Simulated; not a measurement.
Si2NH7 at 6 levels of theory: results, times and hardware

Si2NH7 has 10 atoms, and is taken here as neutral and with spin multiplicity 1. A run at the CCSD(T)/def2-TZVPP level (213 basis functions) finished in 72 s, on 2 threads of an Arm Neoverse V1.

Neighbour distances: Si–N 1.79 to 2.04 Å, Si–H 1.48 to 1.52 Å, N–H 1.01 to 1.02 Å. Single points, computed with an electronic-structure code. Settings: def2-TZVPP (213 functions). Hardware for each run: 2 threads of an Arm Neoverse V1.

Method     Energy (hartree)  Correlation energy (hartree)  HOMO–LUMO gap (eV)  Wall time  Notes
PBE-D4     −637.58165        –                             –                   3.5 s
r²SCAN-D4  −637.86687        –                             –                   6.5 s
B3LYP-D4   −638.02057        –                             –                   4.2 s
PBE0-D4    −637.64661        –                             4.48                4.6 s
ωB97M-V    −637.87551        –                             –                   14 s
CCSD(T)    −636.95312        −0.54979                      –                   72 s       11 frozen orbitals

At the same numerical settings on the same kind of machine, CCSD(T) took about 5.3 times as long as ωB97M-V.

The CCSD(T) run was launched with:
    dft run in.yaml --threads 2 --pin off --events-out ev --progress --plain --max-ram 4352MiB

Times are wall-clock times, each measured once on a shared host, where other jobs can slow it. The times of the program are those of a development build of December 2026. Unless noted, its times include a search for a lower state from other starts. The results hold for the settings shown, and need not be converged.
